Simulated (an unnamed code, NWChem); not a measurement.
# Timings for C2H9AlFN: LDA, CCSD(T) and more

C2H9AlFN (SMILES [CH3][Al-]([CH3])([NH3+])[F]) has 14 atoms, and is taken here as neutral and with spin multiplicity 1. A run at the CCSD(T)/def2-TZVPP level (292 basis functions) needed 5.2 min in the unnamed code, on 4 threads of an Arm Neoverse V1. Every run below took under ten minutes.

Neighbour distances include: Al–F 1.69 Å, Al–N 2.06 Å, Al–C 1.96 Å, N–H 1.01 to 1.02 Å. Single points, run with the unnamed code. Each run used 4 threads of an Arm Neoverse V1.

| Method | Basis | Energy (hartree) | Correlation energy (hartree) | HOMO–LUMO gap (eV) | Dipole (D) | Wall time | Notes |
| --- | --- | --- | --- | --- | --- | --- | --- |
| LDA | def2-TZVPP (292 functions) | −475.96490 | – | 4.76 | – | 1.5 s |  |
| revPBE-D4 | def2-TZVPP (292 functions) | −478.78903 | – | 4.72 | – | 2.4 s |  |
| B97M-V | def2-TZVPP (292 functions) | −478.80102 | – | 5.25 | – | 11 s |  |
| r²SCAN-D4 | def2-TZVPP (292 functions) | −478.75438 | – | 5.75 | 5.32 | 6.0 s | also forces |
| CAM-B3LYP-D4 | def2-TZVPP (292 functions) | −478.82188 | – | 8.96 | – | 4.0 s |  |
| HSE06-D4 | def2-TZVPP (292 functions) | −478.51075 | – | 6.07 | – | 4.0 s |  |
| PBE0-D4 | def2-TZVPP (292 functions) | −478.52996 | – | 6.84 | – | 3.6 s |  |
| PBE-QIDH | def2-TZVPP (292 functions) | −478.41151 | – | – | – | 7.0 s | 9 frozen orbitals |
| MP2 | def2-QZVPP (568 functions) | −478.04616 | −1.00019 | – | – | 30 s | 9 frozen orbitals |
| RPA@PBE | def2-TZVPP (292 functions) | −478.49833 | −1.52317 | – | – | 7.0 s | 9 frozen orbitals |
| CCSD(T) | def2-TZVPP (292 functions) | −478.03514 | −1.00811 | – | – | 5.2 min | 9 frozen orbitals |

With matching settings and hardware, PBE-QIDH/def2-TZVPP took about 4.7 times as long as LDA/def2-TZVPP, RPA@PBE/def2-TZVPP about 4.7 times and CCSD(T)/def2-TZVPP about 210 times. No ratio to LDA/def2-TZVPP is drawn for r²SCAN-D4/def2-TZVPP or MP2/def2-QZVPP, since the runs differ in settings.

Neighbour distances include: Al–F 1.69 Å, Al–N 2.06 Å, Al–C 1.96 Å, N–H 1.01 to 1.02 Å. Single points with forces, run with NWChem 7.3.0.

| Method | Basis | Energy (hartree) | Correlation energy (hartree) | HOMO–LUMO gap (eV) | Dipole (D) | Hardware | Notes |
| --- | --- | --- | --- | --- | --- | --- | --- |
| HF | def2-SVP (119 functions) | −476.65984 | – | 13.41 | 5.67 | 1 thread, Intel Xeon Platinum 8259CL (Cascade Lake) |  |
| PBE0 | def2-SVP (119 functions) | −478.15401 | – | 7.29 | 5.51 | 1 thread, Intel Xeon Platinum 8259CL (Cascade Lake) |  |
| MP2 | STO-3G (38 functions) | −471.15103 | −0.19686 | – | – | 1 thread, Intel Xeon 6975P-C (Granite Rapids) | 9 frozen orbitals |

No ratio to HF/def2-SVP is drawn for PBE0/def2-SVP or MP2/STO-3G, since the runs differ in hardware or settings.

The CCSD(T)/def2-TZVPP run was launched with `dft run in.yaml --threads 4 --pin off --events-out ev --progress --plain --max-ram 10444MiB`.

Each time is the wall time of a single run on a host shared with other jobs, which makes it rough. The times of the unnamed code are those of a development build of December 2026. Unless noted, its times include a search for a lower state from other starts. The results hold for the settings shown, and need not be converged.
